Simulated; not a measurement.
# Timings for Mg2Si8: PBE, CCSD(T) and more

Mg2Si8 has 10 atoms, and is taken here as neutral and with spin multiplicity 1. A run at the CCSD(T)/def2-SVP level (180 basis functions) finished in 2.2 min, on 4 threads of an Arm Neoverse N1, building on an earlier run.

Neighbour distances: Si–Si 2.30 to 2.66 Å, Mg–Si 2.64 to 2.73 Å, Mg–Mg 2.76 Å. Single points, computed with an electronic-structure code. Settings: no search from other starts; started from an earlier run. Hardware for each run: 4 threads of an Arm Neoverse N1.
- PBE-D4 (def2-TZVP, 360 functions; also forces): 22 s; energy −2714.85161 hartree, HOMO–LUMO gap 1.54 eV, dipole 4.51 D
- r²SCAN-D4 (def2-TZVP, 360 functions): 45 s; energy −2715.94235 hartree, HOMO–LUMO gap 1.69 eV
- HF (def2-TZVP, 360 functions): 44 s; energy −2710.58406 hartree, HOMO–LUMO gap 6.23 eV
- PBE0-D4 (def2-TZVP, 360 functions): 48 s; energy −2715.05812 hartree, HOMO–LUMO gap 2.73 eV
- ωB97X-V (def2-TZVP, 360 functions): 91 s; energy −2715.66392 hartree, HOMO–LUMO gap 5.92 eV
- CCSD(T) (def2-SVP, 180 functions; 42 frozen orbitals): 2.2 min; energy −2710.61895 hartree, correlation energy −0.97577 hartree

No ratio to PBE-D4/def2-TZVP is drawn for the higher levels, since the runs differ in settings.

The CCSD(T)/def2-SVP run was launched with `dft run in.yaml --threads 4 --pin off --events-out ev --progress --plain --max-ram 8704MiB`.

Times are wall-clock times, each measured once on a shared host, where other jobs can slow it. The times of the program are those of a development build of December 2026. Results belong to these settings; their convergence is not shown here.
